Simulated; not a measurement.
Ca3: results and run times by method

Ca3 has 3 atoms, and is taken here as neutral and with spin multiplicity 5, which need not be its ground state. A run at the CCSD(T)/def2-TZVPP level (108 basis functions) needed 9.0 s, on 4 threads of an Arm Neoverse V2, building on an earlier run. Every run below took under a minute.

Neighbour distances: Ca–Ca 3.46 to 3.47 Å. Single points, run with an electronic-structure code. Settings: unrestricted; no search from other starts. Each run used 4 threads of an Arm Neoverse V2.

Method     Basis                       Energy (hartree)  Correlation energy (hartree)  Wall time  Notes
LDA        def2-TZVP (108 functions)   −2027.13307       –                             0.95 s     started from an earlier run
PBE        def2-TZVP (108 functions)   −2031.98806       –                             1.8 s      started from an earlier run
r²SCAN     def2-TZVP (108 functions)   −2032.53092       –                             5.5 s      started from an earlier run
HF         6-31G (81 functions)        −2030.06806       –                             3.6 s
CAM-B3LYP  def2-TZVP (108 functions)   −2032.70667       –                             4.3 s      started from an earlier run
LC-ωPBE    def2-TZVP (108 functions)   −2032.15625       –                             6.5 s      started from an earlier run
ωB97M-V    def2-TZVP (108 functions)   −2032.53131       –                             14 s       started from an earlier run
MP2        def2-TZVP (108 functions)   −2030.76999       −0.57186                      2.5 s      15 frozen orbitals; started from an earlier run
RPA@PBE    def2-TZVP (108 functions)   −2031.11157       −0.97916                      2.7 s      15 frozen orbitals; started from an earlier run
CCSD(T)    def2-TZVPP (108 functions)  −2030.85915       −0.66102                      9.0 s      15 frozen orbitals; started from an earlier run

No ratio to PBE/def2-TZVP is drawn for the higher levels, because of different settings or a start from an earlier run. ⟨S²⟩ of the unrestricted determinant reaches 6.26, against 6.00 for a pure spin state. The T1 diagnostic reaches 0.070, so coupled cluster is less dependable here than usual.

The CCSD(T)/def2-TZVPP run was launched with:
    dft run in.yaml --threads 4 --pin off --events-out ev --progress --plain --max-ram 3916MiB

Times are wall-clock times, each measured once on a host shared with other jobs, which makes it rough. The program was a development build of December 2026, and later builds may differ in speed. Results belong to these settings; their convergence is not shown here.
